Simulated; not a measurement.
The cost of calculations on C2H6FNSi

C2H6FNSi (SMILES CN=C(F)[SiH3]) has 11 atoms, and is taken here as neutral and with spin multiplicity 1. A run at the CCSD(T)/def2-TZVPP level (250 basis functions) finished in 2.2 min, on 4 threads of an Arm Neoverse V1. Every run below took under five minutes.

Neighbour distances include: Si–C 1.89 Å, C–F 1.37 Å, C–N 1.24 to 1.44 Å, Si–H 1.48 Å. Single points, computed with an electronic-structure code. Each run used 4 threads of an Arm Neoverse V1.

Method     Basis                       Energy (hartree)  Correlation energy (hartree)  HOMO–LUMO gap (eV)  Dipole (D)  Wall time  Notes
LDA        def2-TZVPP (250 functions)  −520.99928        –                             4.76                –           1.1 s
revPBE-D4  def2-TZVPP (250 functions)  −523.87979        –                             4.90                –           1.8 s
B97M-V     def2-TZVPP (250 functions)  −523.86848        –                             5.58                –           8.5 s
r²SCAN-D4  def2-TZVPP (250 functions)  −523.84293        –                             5.38                0.30        4.1 s      also forces
BHLYP-D4   def2-TZVPP (250 functions)  −523.87686        –                             9.97                –           2.6 s
HSE06-D4   def2-TZVPP (250 functions)  −523.59571        –                             6.59                –           2.8 s
PBE0-D4    def2-TZVPP (250 functions)  −523.61428        –                             7.38                –           2.5 s
PBE-QIDH   def2-TZVPP (250 functions)  −523.48841        –                             –                   –           4.8 s      9 frozen orbitals
MP2        def2-QZVPP (478 functions)  −523.12179        −0.97252                      –                   –           19 s       9 frozen orbitals
RPA@PBE    def2-TZVPP (250 functions)  −523.54706        −1.48422                      –                   –           4.8 s      9 frozen orbitals
CCSD(T)    def2-TZVPP (250 functions)  −523.11109        −0.98128                      –                   –           2.2 min    9 frozen orbitals

At the same numerical settings on the same kind of machine, PBE-QIDH/def2-TZVPP took about 4.1 times as long as LDA/def2-TZVPP, RPA@PBE/def2-TZVPP about 4.2 times and CCSD(T)/def2-TZVPP about 110 times. No ratio to LDA/def2-TZVPP is drawn for r²SCAN-D4/def2-TZVPP or MP2/def2-QZVPP, since the runs differ in settings.

The CCSD(T)/def2-TZVPP run was launched with:
    dft run in.yaml --threads 4 --pin off --events-out ev --progress --plain --max-ram 10444MiB

Times are wall-clock times, each measured once on a host shared with other jobs, which makes it rough. The times of the program are those of a development build of December 2026. Unless noted, its times include a search for a lower state from other starts. The results hold for the settings shown, and need not be converged.
